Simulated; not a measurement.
# C6H7NO2 at 3 levels of theory: results, times and hardware

C6H7NO2 (SMILES CC(=O)C=C(O)CC#N) has 16 atoms, and is taken here as neutral and with spin multiplicity 1. A run at the CCSD(T)/def2-SVP level (161 basis functions) took 2.8 min, on 2 threads of an Arm Neoverse V1. Every run below took under five minutes.

Neighbour distances include: C–O 1.26 to 1.31 Å, C–N 1.16 Å, C–C 1.38 to 1.51 Å, O–H 1.06 Å. Single points, run with an electronic-structure code. Each run used 2 threads of an Arm Neoverse V1.

| Method | Basis | Energy (hartree) | Correlation energy (hartree) | Wall time | Notes |
| --- | --- | --- | --- | --- | --- |
| MP2 | def2-TZVPP (377 functions) | −437.23509 | −1.62139 | 30 s | 9 frozen orbitals |
| CCSD(T) | def2-SVP (161 functions) | −436.52855 | −1.41835 | 2.8 min | 9 frozen orbitals |

No cost ratio is given, since the runs differ in settings.

Another geometry was used too. Neighbour distances include: C–O 1.22 to 1.35 Å, C–N 1.14 Å, C–C 1.35 to 1.51 Å, O–H 0.97 Å. Single point, computed with an electronic-structure code. Settings: def2-SVP (161 functions); no search from other starts. r²SCAN-D4 took 5.7 s on 2 threads of an Arm Neoverse V1. Result: energy −437.45164 hartree, HOMO–LUMO gap 3.75 eV.

The CCSD(T)/def2-SVP run was launched with `dft run input.yaml --threads 2 --pin off --max-ram 5220MiB --events-out events.jsonl --progress --plain --runs-dir runs`.

Each time is the wall time of a single run on a host shared with other jobs, which makes it rough. The times of the program are those of a development build of December 2026. Unless noted, its times include a search for a lower state from other starts. The results hold for the settings shown, and need not be converged.
